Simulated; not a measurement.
C4H6N2OSe at 2 levels of theory: results, times and hardware

C4H6N2OSe (SMILES COCc1nc[se]n1) has 14 atoms, and is taken here as neutral and with spin multiplicity 1. A run at the r²SCAN-D4/def2-SVP level (160 basis functions) took 2.3 s, on 4 threads of an Arm Neoverse V2. Every run below took under ten seconds.

Neighbour distances include: N–Se 1.77 Å, C–Se 1.87 Å, C–O 1.40 to 1.41 Å, C–N 1.28 to 1.35 Å. Single points, run with an electronic-structure code. Hardware for each run: 4 threads of an Arm Neoverse V2.

Method     Basis                     Energy (hartree)  Wall time  Notes
r²SCAN-D4  def2-SVP (160 functions)  −2741.53722       2.3 s      no search from other starts
HF         STO-3G (59 functions)     −2707.95528       0.28 s

No cost ratio is given, since the runs differ in settings.

The r²SCAN-D4/def2-SVP run was launched with:
    dft run input.yaml --threads 4 --pin off --max-ram 7830MiB --events-out events.jsonl --progress --plain --runs-dir runs

Times are wall-clock times, each measured once on a shared host, where other jobs can slow it. The times of the program are those of a development build of December 2026. Unless noted, its times include a search for a lower state from other starts. Results belong to these settings; their convergence is not shown here.
